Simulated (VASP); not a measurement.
Timings for NiAl: PBE, r²SCAN and more

The system is a crystal of composition NiAl. A relaxation of cell and atoms at the r²SCAN level (2 atoms, 15×15×15 k mesh) needed 7.3 min in VASP, with 1 MPI rank on an Intel Xeon. Every run below took under ten minutes.

Starting cell: 2 atoms, space group Fm-3m, edges of 3.429 Å, angles of 60°, 14.25 Å³ per atom. Relaxations of cell and atoms, run with VASP 6.6.1. Settings: a 15×15×15 k mesh; no spin polarisation.

Method  Basis                 Relaxed volume (Å³/atom)  Gap (eV)  Wall time  Hardware
LDA     PAW (Al, Ni), 600 eV  13.40                     none      39 s       1 MPI rank, Intel Xeon 6975P-C (Granite Rapids)
PBE     PAW (Al, Ni), 600 eV  14.33                     none      34 s       1 MPI rank, Intel Xeon 6975P-C (Granite Rapids)
r²SCAN  PAW (Al, Ni), 660 eV  13.85                     none      7.3 min    1 MPI rank, Intel Xeon

No ratio to PBE is drawn for r²SCAN, since the runs differ in hardware and settings. The time of r²SCAN includes a first relaxation with PBE, which took 71 s. A busy host probably lengthened the run of LDA.

Each step of the r²SCAN run was launched with:
    mpirun -np 1 vasp_std > vasp.out

Times are wall-clock times, each measured once on a host shared with other jobs, which makes it rough. Results belong to these settings; their convergence is not shown here.
